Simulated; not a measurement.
# Timings for Ba32NO31: PBEsol and HSE06

The system is a supercell of composition Ba32NO31 with a charge of −1 per cell. A run at the HSE06 level (64 atoms, 1×1×1 shifted k mesh) needed 38 s, on one NVIDIA GB300 GPU and 8 threads of an Arm Neoverse V2.

Cell: 64 atoms, edges of 10.981 Å, angles of 90°, 20.69 Å³ per atom. Single point with forces, populations and analysis of states, run with an electronic-structure code. Settings: plane waves to 420 eV with PAW; a 1×1×1 shifted k mesh; no spin polarisation; symmetry off. HSE06 took 38 s on one NVIDIA GB300 GPU and 8 threads of an Arm Neoverse V2. Result: gap 2.27 eV, largest force 0.063 eV/Å.

Starting cell: 64 atoms, edges of 10.981 Å, angles of 90°, 20.69 Å³ per atom. Its atoms' positions may differ from those above. Relaxation of the atoms, computed with an electronic-structure code. Further output: populations. Settings: plane waves to 420 eV with PAW; a 1×1×1 shifted k mesh; no spin polarisation; symmetry off. PBEsol took 6.0 s on one NVIDIA GB300 GPU and 8 threads of an Arm Neoverse V2. Result: gap 1.25 eV.

The HSE06 run was launched with `dft run in.yaml --threads 8 --pin off --max-ram 118750MiB --runs-dir r --events-out ev --progress --plain --backend cuda --devices 0,`.

Each time is the wall time of a single run on a host shared with other jobs, which makes it rough. Other jobs may have used the GPU too. The program was a development build of December 2026, and later builds may differ in speed. Gaps lie between the cell's highest filled and lowest empty level on the k mesh. Results belong to these settings; their convergence is not shown here.
